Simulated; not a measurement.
# What HF and r²SCAN cost for C5H10AlF

C5H10AlF (SMILES C=C(C)[CH](C)[AlH][F]) has 17 atoms, and is taken here as neutral and with spin multiplicity 1. A run at the r²SCAN-D4/def2-SVP level (152 basis functions) took 2.2 s, on 4 threads of an Arm Neoverse V1. Every run below took under ten seconds.

Neighbour distances include: Al–F 1.65 Å, Al–C 2.01 Å, C–C 1.32 to 1.54 Å, Al–H 1.53 Å. Single points, run with an electronic-structure code. Hardware for each run: 4 threads of an Arm Neoverse V1.
- r²SCAN-D4 (def2-SVP, 152 functions; no search from other starts): 2.2 s; energy −538.37251 hartree
- HF (STO-3G, 49 functions): 0.20 s; energy −529.91552 hartree

No ratio is drawn from the two times, since the runs differ in settings.

The r²SCAN-D4/def2-SVP run was launched with `dft run input.yaml --threads 4 --pin off --max-ram 7830MiB --events-out events.jsonl --progress --plain --runs-dir runs`.

Times are wall-clock times, each measured once on a host shared with other jobs, which makes it rough. The times of the program are those of a development build of December 2026. Unless noted, its times include a search for a lower state from other starts. Results belong to these settings; their convergence is not shown here.
